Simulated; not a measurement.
GaBr3 at 8 levels of theory: results, times and hardware

GaBr3 has 4 atoms, and is taken here as neutral and with spin multiplicity 5, which need not be its ground state. A run at the CCSD(T)/def2-SVP level (128 basis functions) took 61 s, on 4 threads of an Arm Neoverse V2, building on an earlier run.

Neighbour distances: Br–Br 2.91 Å, Ga–Br 2.54 Å. Single points, run with an electronic-structure code. Settings: unrestricted; no search from other starts. Each one ran with 4 threads of an Arm Neoverse V2.

Method     Basis                      Energy (hartree)  Correlation energy (hartree)  Wall time  Notes
PBE-D4     def2-TZVP (192 functions)  −9645.80570       –                             3.2 s      started from an earlier run
r²SCAN-D4  def2-TZVP (192 functions)  −9647.19221       –                             8.5 s      started from an earlier run
HF         STO-3G (72 functions)      −9534.96626       –                             4.5 s
PBE0-D4    def2-TZVP (192 functions)  −9646.09943       –                             7.5 s      started from an earlier run
ωB97M-V    def2-TZVP (192 functions)  −9646.69133       –                             24 s       started from an earlier run
ωB97X-V    def2-TZVP (192 functions)  −9646.32990       –                             20 s       started from an earlier run
MP2        def2-TZVP (192 functions)  −9641.42592       −0.99157                      12 s       36 frozen orbitals; started from an earlier run
CCSD(T)    def2-SVP (128 functions)   −9640.12233       −0.88223                      61 s       36 frozen orbitals; started from an earlier run

No ratio to PBE-D4/def2-TZVP is drawn for the higher levels, because of different settings or a start from an earlier run.

The CCSD(T)/def2-SVP run was launched with:
    dft run in.yaml --threads 4 --pin off --events-out ev --progress --plain --max-ram 4787MiB

Times are wall-clock times, each measured once on a shared host, where other jobs can slow it. The program was a development build of December 2026, and later builds may differ in speed. Results belong to these settings; their convergence is not shown here.
